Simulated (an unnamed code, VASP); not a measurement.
Timings for ZrAu: r²SCAN

The system is a crystal of composition ZrAu. A relaxation of cell and atoms at the r²SCAN level (2 atoms, 12×12×10 k mesh) took 3.9 min in the unnamed code, on 2 threads of an Arm Neoverse N1, building on an earlier run.

Starting cell: 2 atoms, space group P-6m2, edges of 3.333, 3.333 and 3.420 Å, angles of 90°, 90° and 60°, 16.45 Å³ per atom. Relaxation of cell and atoms, computed with the unnamed code. Further output: DOS, Bader charges, populations and fields on a grid. Settings: plane waves to 500 eV with PAW; a 12×12×10 k mesh; no spin polarisation; started from an earlier run. r²SCAN took 3.9 min on 2 threads of an Arm Neoverse N1. Result: relaxed volume 21.01 Å³/atom, no gap.

Another cell: 6 atoms, space group P-6m2, edges of 3.172, 3.172 and 14.339 Å, angles of 90°, 90° and 120°, 20.82 Å³ per atom. Single point with forces, stress and populations, run with VASP 6.6.1. Settings: plane waves to 500 eV with PAW (Au, Zr_sv); a 6×6×2 k mesh; spin-polarised; PBE with 1 MPI rank on an AMD EPYC 7R13 (Zen 3). Result: no gap, pressure 0.0 GPa, largest force 0.025 eV/Å.

The r²SCAN run was launched with:
    dft run input.yaml --threads 2 --pin off --max-ram 2560MiB --backend cpu --events-out ev --progress --plain --runs-dir out

Times are wall-clock times, each measured once on a shared host, where other jobs can slow it. The times of the unnamed code are those of a development build of December 2026. The results hold for the settings shown, and need not be converged.
